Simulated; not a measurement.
# Timings for C2LiOS: HF and r²SCAN

C2LiOS (SMILES [Li][c]1[s+]c1=O) has 5 atoms, and is taken here with a charge of +1 and with spin multiplicity 1. A run at the r²SCAN-D4/def2-SVP level (69 basis functions) needed 1.8 s, on 1 thread of an Arm Neoverse V1. Every run below took under ten seconds.

Neighbour distances: C–S 1.69 to 1.97 Å, C–O 1.15 Å, C–C 1.39 Å, Li–C 2.07 Å. Single points, run with an electronic-structure code. Each run used 1 thread of an Arm Neoverse V1.
- r²SCAN-D4 (def2-SVP, 69 functions; no search from other starts): 1.8 s; energy −556.47966 hartree
- HF (STO-3G, 29 functions): 0.16 s; energy −548.87869 hartree

No cost ratio is given, since the runs differ in settings.

The r²SCAN-D4/def2-SVP run was launched with `dft run input.yaml --threads 1 --pin off --max-ram 2610MiB --events-out events.jsonl --progress --plain --runs-dir runs`.

Times are wall-clock times, each measured once on a host shared with other jobs, which makes it rough. The times of the program are those of a development build of December 2026. Unless noted, its times include a search for a lower state from other starts. The results hold for the settings shown, and need not be converged.
